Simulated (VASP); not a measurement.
What PBE and r²SCAN cost for Si3C4

The system is a crystal of composition Si3C4. A run at the r²SCAN level (7 atoms, 10×6×6 k mesh) finished in 12 min in VASP, with 1 MPI rank on an Intel Xeon.

Cell: 7 atoms, space group Pmm2, edges of 3.131, 7.135 and 4.819 Å, angles of 90°, 15.38 Å³ per atom. Single points with forces and stress, computed with VASP 6.6.1. Settings: a 10×6×6 k mesh; no spin polarisation.

Method  Basis                   Gap (eV)  Pressure (GPa)  Largest force (eV/Å)  Wall time  Hardware
PBE     PAW (C_h, Si), 1300 eV  none      −0.1            0.004                 12 min     1 MPI rank, AMD EPYC (Zen 5)
r²SCAN  PAW (C, Si), 660 eV     none      −2.3            0.200                 12 min     1 MPI rank, Intel Xeon

No ratio is drawn from the two times, since the runs differ in hardware and settings. The time of r²SCAN includes a first step with PBE, which took 3.1 min.

Each step of the r²SCAN run was launched with:
    mpirun -np 1 vasp_std > vasp.out

Each time is the wall time of a single run on a shared host, where other jobs can slow it. Results belong to these settings; their convergence is not shown here.
